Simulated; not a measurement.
# The cost of calculations on CH3BFI

CH3BFI (SMILES C=BI.F) has 7 atoms, and is taken here as neutral and with spin multiplicity 1. A run at the r²SCAN-D4/def2-SVP level (83 basis functions) needed 1.4 s, on 2 threads of an Arm Neoverse V1. Every run below took under ten seconds.

Neighbour distances: B–I 2.03 Å, B–C 1.39 Å, F–H 0.97 Å, C–H 1.08 Å. No bond of normal length joins CH2BI and HF, which come within 1.77 Å. Single points, run with an electronic-structure code. Each one ran with 2 threads of an Arm Neoverse V1.

| Method | Basis | Energy (hartree) | Wall time | Notes |
| --- | --- | --- | --- | --- |
| r²SCAN-D4 | def2-SVP (83 functions) | −462.16327 | 1.4 s | no search from other starts; core potential |
| HF | STO-3G (45 functions) | −7012.13843 | 0.30 s |  |

No ratio is drawn from the two times, since the runs differ in settings.

The r²SCAN-D4/def2-SVP run was launched with `dft run input.yaml --threads 2 --pin off --max-ram 4350MiB --events-out events.jsonl --progress --plain --runs-dir runs`.

Times are wall-clock times, each measured once on a host shared with other jobs, which makes it rough. The program was a development build of December 2026, and later builds may differ in speed. Unless noted, its times include a search for a lower state from other starts. Results belong to these settings; their convergence is not shown here.
